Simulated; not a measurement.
# Timings for C2H3MgN: PBE, B2PLYP and more

C2H3MgN has 7 atoms, and is taken here as neutral and with spin multiplicity 3, which need not be its ground state. A run at the B2PLYP/def2-mTZVP level (80 basis functions) took 3.6 s, on 4 threads of an Arm Neoverse V1. Every run below took under ten seconds.

Neighbour distances: Mg–C 2.06 to 2.07 Å, C–N 1.16 Å, C–H 1.09 Å. Single points, run with an electronic-structure code. Settings: unrestricted. Hardware for each run: 4 threads of an Arm Neoverse V1.

| Method | Basis | Energy (hartree) | Wall time | Notes |
| --- | --- | --- | --- | --- |
| PBE-D4 | def2-TZVP (143 functions) | −332.42759 | 1.6 s | no search from other starts; started from an earlier run |
| r²SCAN-D4 | def2-TZVP (143 functions) | −332.61216 | 4.3 s | no search from other starts; started from an earlier run |
| PBE0-D4 | def2-TZVP (143 functions) | −332.44435 | 2.3 s | no search from other starts |
| B2PLYP | def2-mTZVP (80 functions) | −332.46108 | 3.6 s | 4 frozen orbitals |

No ratio to PBE-D4/def2-TZVP is drawn for r²SCAN-D4/def2-TZVP, PBE0-D4/def2-TZVP or B2PLYP/def2-mTZVP, because of different settings or a start from an earlier run.

The B2PLYP/def2-mTZVP run was launched with `dft run in.yaml --threads 4 --pin off --events-out ev --progress --plain --max-ram 3916MiB`.

Each time is the wall time of a single run on a host shared with other jobs, which makes it rough. The times of the program are those of a development build of December 2026. Unless noted, its times include a search for a lower state from other starts. The results hold for the settings shown, and need not be converged.
